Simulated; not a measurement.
# What r²SCAN and CCSD(T) cost for C2H10BNSi

C2H10BNSi (SMILES BC(N)[SiH2]C) has 15 atoms, and is taken here as neutral and with spin multiplicity 1. A run at the CCSD(T)/def2-SVP level (124 basis functions) needed 7.2 s, on 2 threads of an Intel Xeon 6975P-C (Granite Rapids).

Neighbour distances include: Si–C 1.89 to 1.98 Å, C–N 1.45 Å, B–C 1.52 Å, Si–H 1.49 to 1.50 Å. Single points, computed with an electronic-structure code. Each run used 2 threads of an Intel Xeon 6975P-C (Granite Rapids).

| Method | Basis | Energy (hartree) | Correlation energy (hartree) | Wall time | Notes |
| --- | --- | --- | --- | --- | --- |
| MP2 | def2-TZVPP (306 functions) | −450.47755 | −0.80343 | 6.0 s | 9 frozen orbitals |
| CCSD(T) | def2-SVP (124 functions) | −450.13243 | −0.74229 | 7.2 s | 9 frozen orbitals |

No ratio is drawn from the two times, since the runs differ in settings.

Another geometry was used too. Neighbour distances include: Si–C 1.90 to 1.95 Å, C–N 1.47 Å, B–C 1.53 Å, Si–H 1.47 Å. Single point, run with an electronic-structure code. Settings: def2-SVP (124 functions); no search from other starts. r²SCAN-D4 took 1.1 s on 2 threads of an Intel Xeon 6975P-C (Granite Rapids). Result: energy −450.95554 hartree, HOMO–LUMO gap 3.52 eV.

The CCSD(T)/def2-SVP run was launched with `dft run input.yaml --threads 2 --pin off --max-ram 5220MiB --events-out events.jsonl --progress --plain --runs-dir runs`.

Times are wall-clock times, each measured once on a shared host, where other jobs can slow it. The times of the program are those of a development build of December 2026. Unless noted, its times include a search for a lower state from other starts. Results belong to these settings; their convergence is not shown here.
